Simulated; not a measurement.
# The cost of calculations on Pd5Ge

The system is a crystal of composition Pd5Ge. A run at the r²SCAN level (6 atoms, 8×8×8 k mesh) needed 47 s, on 1 thread of an Intel Xeon 6975P-C (Granite Rapids). Every run below took under five minutes.

Cell: 6 atoms, space group C2/m, edges of 4.897, 4.897 and 4.701 Å, angles of 98.2°, 98.2° and 122.2°, 15.20 Å³ per atom. Single points with forces and stress, computed with an electronic-structure code. Settings: an 8×8×8 k mesh; no spin polarisation. Each run used 1 thread of an Intel Xeon 6975P-C (Granite Rapids).
- PBE (plane waves to 420 eV with PAW; also bands on a path, DOS, Bader charges and populations): 85 s; no gap, pressure 0.0 GPa, largest force 0.000 eV/Å
- r²SCAN (plane waves to 500 eV with PAW): 47 s; no gap, pressure −4.7 GPa, largest force 0.052 eV/Å

No cost ratio is given, since the runs differ in settings.

The r²SCAN run was launched with `dft run input.yaml --threads 1 --pin off --max-ram 2560MiB --backend cpu --events-out ev --progress --plain --runs-dir out`.

Each time is the wall time of a single run on a host shared with other jobs, which makes it rough. The program was a development build of December 2026, and later builds may differ in speed. The results hold for the settings shown, and need not be converged.
